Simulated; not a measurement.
# Timings for C6H5NO2S: PBE, PBE0 and more

C6H5NO2S (SMILES O=[N+]([O-])c1ccc(S)cc1) has 15 atoms, and is taken here as neutral and with spin multiplicity 1. A geometry optimisation at the PBE0-D4/def2-TZVP level (346 basis functions) needed 60 s, on 4 threads of an AMD EPYC 9R14 (Zen 4).

Neighbour distances at the start include: C–S 1.77 Å, N–O 1.23 Å, C–N 1.48 Å, C–C 1.40 to 1.42 Å. Geometry optimisations, run with an electronic-structure code.

| Method | Basis | Energy (hartree) | Dipole (D) | Wall time | Hardware |
| --- | --- | --- | --- | --- | --- |
| PBE-D4 | def2-SVP (169 functions) | −833.86747 | 4.57 | 13 s | 4 threads, Arm Neoverse V1 |
| HF | 6-31G* (164 functions) | −831.68099 | 4.44 | 23 s | 4 threads, Arm Neoverse V1 |
| PBE0-D4 | def2-TZVP (346 functions) | −834.51587 | 4.55 | 60 s | 4 threads, AMD EPYC 9R14 (Zen 4) |

No ratio to PBE-D4/def2-SVP is drawn for PBE0-D4/def2-TZVP, since the runs differ in hardware and settings.

The PBE0-D4/def2-TZVP run was launched with `dft run input.yaml --threads 4 --pin off --max-ram 10240MiB --backend cpu --events-out ev --progress --plain --runs-dir out`.

Each time is the wall time of a single run on a shared host, where other jobs can slow it. The times of the program are those of a development build of December 2026. Unless noted, its times include a search for a lower state from other starts. Results belong to these settings; their convergence is not shown here.
